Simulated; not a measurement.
# How long does r²SCAN take for InCl?

The system is a crystal of composition InCl. A run at the r²SCAN level (2 atoms, 6×6×6 k mesh) needed 8.5 s, on 1 thread of an Intel Xeon Platinum 8259CL (Cascade Lake), building on an earlier run.

Cell: 2 atoms, space group P4/mmm, edges of 4.355, 4.355 and 5.437 Å, angles of 90°, 51.56 Å³ per atom. Single points, run with an electronic-structure code. Settings: a 6×6×6 k mesh; no spin polarisation. Hardware for each run: 1 thread of an Intel Xeon Platinum 8259CL (Cascade Lake).
- PBE (plane waves to 420 eV with PAW; started from an earlier run; also analysis of states): 4.8 s; gap 1.76 eV
- PBEsol (plane waves to 420 eV with PAW; also forces, stress, bands on a path, DOS, Bader charges and populations): 24 s; gap 1.78 eV, pressure −0.8 GPa
- r²SCAN (plane waves to 500 eV with PAW; started from an earlier run; also analysis of states): 8.5 s; gap 1.90 eV

No ratio to PBE is drawn for r²SCAN, since the runs differ in settings.

The r²SCAN run was launched with `dft run input.yaml --threads 1 --pin off --max-ram 2560MiB --backend cpu --events-out ev --progress --plain --runs-dir out`.

Each time is the wall time of a single run on a shared host, where other jobs can slow it. The program was a development build of December 2026, and later builds may differ in speed. Gaps are read on the k mesh, which can miss the band edges. Results belong to these settings; their convergence is not shown here.
